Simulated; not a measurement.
How long does CCSD(T) take for C2H4Ge?

C2H4Ge has 7 atoms, and is taken here as neutral and with spin multiplicity 1. A run at the CCSD(T)/def2-TZVPP level (166 basis functions) took 37 s, on 2 threads of an Arm Neoverse V1. Every run below took under a minute.

Neighbour distances: Ge–C 1.77 Å, C–C 1.30 Å, Ge–H 1.52 Å, C–H 1.09 Å. Single points, computed with an electronic-structure code. Settings: def2-TZVPP (166 functions). Each run used 2 threads of an Arm Neoverse V1.

Method     Energy (hartree)  Correlation energy (hartree)  HOMO–LUMO gap (eV)  Wall time  Notes
PBE-D4     −2155.12583       –                             –                   1.6 s
r²SCAN-D4  −2155.48555       –                             –                   3.5 s
B3LYP-D4   −2155.60332       –                             –                   2.4 s
PBE0-D4    −2155.18200       –                             4.80                2.4 s
ωB97M-V    −2155.38009       –                             –                   7.0 s
CCSD(T)    −2153.97113       −0.62732                      –                   37 s       11 frozen orbitals

With matching settings and hardware, r²SCAN-D4 took about 2.2 times as long as PBE-D4, ωB97M-V about 4.5 times and CCSD(T) about 24 times.

The CCSD(T) run was launched with:
    dft run in.yaml --threads 2 --pin off --events-out ev --progress --plain --max-ram 4352MiB

Each time is the wall time of a single run on a host shared with other jobs, which makes it rough. The program was a development build of December 2026, and later builds may differ in speed. Unless noted, its times include a search for a lower state from other starts. The results hold for the settings shown, and need not be converged.
